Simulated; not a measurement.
# The cost of calculations on ZnSi6

ZnSi6 has 7 atoms, and is taken here with a charge of −1 and with spin multiplicity 2. A run at the CCSD(T)/def2-SVPD level (178 basis functions) finished in 2.9 min, on 4 threads of an Arm Neoverse V1, building on an earlier run. Every run below took under five minutes.

Neighbour distances: Zn–Si 2.76 Å, Si–Si 2.39 to 2.71 Å. Single points, run with an electronic-structure code. Settings: unrestricted; no search from other starts. Hardware for each run: 4 threads of an Arm Neoverse V1.

| Method | Basis | Energy (hartree) | Correlation energy (hartree) | Wall time | Notes |
| --- | --- | --- | --- | --- | --- |
| BLYP-D4 | def2-TZVPD (309 functions) | −3516.57723 | – | 18 s | started from an earlier run |
| PBE-D4 | def2-TZVPD (309 functions) | −3515.36955 | – | 16 s | started from an earlier run; also forces |
| r²SCAN-D4 | def2-TZVPD (309 functions) | −3516.29769 | – | 39 s | started from an earlier run |
| HF | STO-3G (72 functions) | −3470.69037 | – | 6.0 s |  |
| HSE06-D4 | def2-TZVPD (309 functions) | −3515.47453 | – | 26 s | started from an earlier run |
| PBE0-D4 | def2-TZVPD (309 functions) | −3515.51270 | – | 30 s | started from an earlier run |
| MP2 | def2-TZVPD (309 functions) | −3512.51790 | −1.14696 | 43 s | 39 frozen orbitals; started from an earlier run |
| CCSD(T) | def2-SVPD (178 functions) | −3511.52204 | −0.97973 | 2.9 min | 39 frozen orbitals; started from an earlier run |

No ratio to PBE-D4/def2-TZVPD is drawn for the higher levels, since the runs differ in settings. The highest filled level lies above zero in at least one run, where the extra charge is then held only by the finite basis. ⟨S²⟩ of the unrestricted determinant reaches 2.38, against 0.75 for a pure spin state.

The CCSD(T)/def2-SVPD run was launched with `dft run in.yaml --threads 4 --pin off --events-out ev --progress --plain --max-ram 4787MiB`.

Each time is the wall time of a single run on a host shared with other jobs, which makes it rough. The times of the program are those of a development build of December 2026. The results hold for the settings shown, and need not be converged.
